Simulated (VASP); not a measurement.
# Timings for Ga2Te2O: PBE and r²SCAN

The system is a crystal of composition Ga2Te2O. A run at the r²SCAN level (5 atoms, 8×8×8 k mesh) needed 42 min in VASP, with 1 MPI rank on an Intel Xeon.

Cell: 5 atoms, space group Imm2, edges of 6.834 Å, angles of 144.1°, 64.6° and 128.3°, 29.00 Å³ per atom. Single points with forces and stress, computed with VASP 6.6.1. Settings: an 8×8×8 k mesh; no spin polarisation.

| Method | Basis | Gap (eV) | Pressure (GPa) | Largest force (eV/Å) | Wall time | Hardware |
| --- | --- | --- | --- | --- | --- | --- |
| PBE | PAW (Ga_d, O, Te), 520 eV | 1.42 | 0.1 | 0.031 | 11 min | 1 MPI rank, AMD EPYC (Zen 5) |
| r²SCAN | PAW (Ga_d, O, Te), 660 eV | 1.79 | −1.8 | 0.322 | 42 min | 1 MPI rank, Intel Xeon |

No ratio is drawn from the two times, since the runs differ in hardware and settings. The time of r²SCAN includes a first step with PBE, which took 13 min.

Each step of the r²SCAN run was launched with `mpirun -np 1 vasp_std > vasp.out`.

Each time is the wall time of a single run on a shared host, where other jobs can slow it. Gaps are read on the k mesh, which can miss the band edges. The results hold for the settings shown, and need not be converged.
